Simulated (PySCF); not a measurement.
# C3H2F2N2S: results and run times by method

C3H2F2N2S (SMILES FC(F)c1nncs1) has 10 atoms, and is taken here as neutral and with spin multiplicity 1. An NMR calculation at the PBE0/pcSseg-1 level (153 basis functions) finished in 13 s in PySCF, on 1 thread of an Arm Neoverse V1.

Neighbour distances include: C–S 1.73 to 1.74 Å, C–F 1.35 Å, N–N 1.32 Å, C–N 1.28 to 1.29 Å. NMR calculations, run with PySCF 2.14.0 (with in-house routines). Settings: density fitting. Hardware for each run: 1 thread of an Arm Neoverse V1.
- KT3 (cc-pVDZ, 126 functions): 18 s; mean C shielding 60.3 ppm, mean H shielding 23.91 ppm, HOMO–LUMO gap 4.08 eV
- CAM-B3LYP (pcSseg-1, 153 functions; continuum solvent, chloroform): 18 s; mean C shielding 30.9 ppm, mean H shielding 23.39 ppm, HOMO–LUMO gap 8.91 eV
- PBE0 (pcSseg-1, 153 functions): 13 s; mean C shielding 39.1 ppm, mean H shielding 23.55 ppm, HOMO–LUMO gap 6.20 eV

No ratio to KT3/cc-pVDZ is drawn for CAM-B3LYP/pcSseg-1 or PBE0/pcSseg-1, since the runs differ in settings.

Each time is the wall time of a single run on a host shared with other jobs, which makes it rough. Results belong to these settings; their convergence is not shown here.
